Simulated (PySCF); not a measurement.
How long does B3LYP take for C5H6F2?

C5H6F2 (SMILES CC#CC(C)(F)F) has 13 atoms, and is taken here as neutral and with spin multiplicity 1. An NMR calculation at the B3LYP/pcSseg-1 level (149 basis functions) took 20 s in PySCF, on 1 thread of an Arm Neoverse V1.

Neighbour distances: C–F 1.36 Å, C–C 1.21 to 1.51 Å, C–H 1.10 Å. NMR calculations, run with PySCF 2.14.0 (with in-house routines). Settings: pcSseg-1 (149 functions); density fitting. Each one ran with 1 thread of an Arm Neoverse V1.

Method     Mean C shielding (ppm)  Mean H shielding (ppm)  HOMO–LUMO gap (eV)  Wall time
KT2        122.7                   29.35                   6.27                24 s
OPBE       123.9                   29.43                   6.34                20 s
B3LYP      116.0                   29.57                   8.11                20 s
CAM-B3LYP  118.5                   29.54                   11.13               26 s
WP04       110.0                   29.73                   7.48                21 s

On like hardware and at like settings, B3LYP took about 0.84 times as long as KT2. A ratio under one can come from fewer iterations or a quieter host.

Each time is the wall time of a single run on a shared host, where other jobs can slow it. Results belong to these settings; their convergence is not shown here.
